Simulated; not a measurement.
# Mg2TeSe at 3 levels of theory: results, times and hardware

The system is a crystal of composition Mg2TeSe. A run at the HSE06 level (4 atoms, 4×4×4 k mesh) took 2.4 min, on 4 threads of an Arm Neoverse N1. Every run below took under five minutes.

Cell: 4 atoms, space group R3m, edges of 7.614 Å, angles of 33.5°, 29.89 Å³ per atom. Single points with bands on a path, computed with an electronic-structure code. Settings: no spin polarisation. Hardware for each run: 4 threads of an Arm Neoverse N1.

| Method | Basis | k mesh | Gap (eV) | Pressure (GPa) | Largest force (eV/Å) | Wall time | Notes |
| --- | --- | --- | --- | --- | --- | --- | --- |
| PBE | PAW, 420 eV | 6×6×6 | 1.77 | – | – | 17 s | also fields on a grid and Wannier functions |
| r²SCAN | PAW, 500 eV | 6×6×6 | 2.38 | – | – | 51 s | also Wannier functions |
| HSE06 | PAW, 420 eV | 4×4×4 | 2.61 | 0.1 | 0.013 | 2.4 min | also forces and stress |

No ratio to PBE is drawn for r²SCAN or HSE06, since the runs differ in settings.

The HSE06 run was launched with `dft run input.yaml --threads 4 --pin off --max-ram 3686MiB --backend cpu --events-out ev --progress --plain --runs-dir out`.

Each time is the wall time of a single run on a host shared with other jobs, which makes it rough. The times of the program are those of a development build of December 2026. Gaps are read on the k mesh, which can miss the band edges. Results belong to these settings; their convergence is not shown here.
